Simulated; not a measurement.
# FeSi24C23 at 2 levels of theory: results, times and hardware

The system is a supercell of composition FeSi24C23 with a charge of −1 per cell. A run at the r²SCAN level (48 atoms, 4×4×2 k mesh) needed 12 min, on 4 threads of an Arm Neoverse V1.

Starting cell: 48 atoms, edges of 6.190, 6.190 and 15.170 Å, angles of 90°, 90° and 120°, 10.49 Å³ per atom. Relaxation of the atoms, computed with an electronic-structure code. Further output: populations and field gradients. Settings: plane waves to 420 eV with PAW; a 4×4×2 k mesh; spin-polarised. PBE took 12 min on 4 threads of an Arm Neoverse V1. Result: no gap, net moment 0.24 μB.

Cell: 48 atoms, edges of 6.190, 6.190 and 15.170 Å, angles of 90°, 90° and 120°, 10.49 Å³ per atom. Its atoms' positions may differ from those above. Single point with forces, stress, populations and field gradients, computed with an electronic-structure code. Settings: plane waves to 500 eV with PAW; a 4×4×2 k mesh; spin-polarised. r²SCAN took 12 min on 4 threads of an Arm Neoverse V1. Result: no gap, largest force 0.242 eV/Å, net moment 0.26 μB.

The r²SCAN run was launched with `dft run input.yaml --threads 4 --pin off --max-ram 10240MiB --backend cpu --events-out ev --progress --plain --runs-dir out`.

Each time is the wall time of a single run on a shared host, where other jobs can slow it. The program was a development build of December 2026, and later builds may differ in speed. With spin, its times can include a search for a lower state. Some runs may not have reached the lowest state. The results hold for the settings shown, and need not be converged.
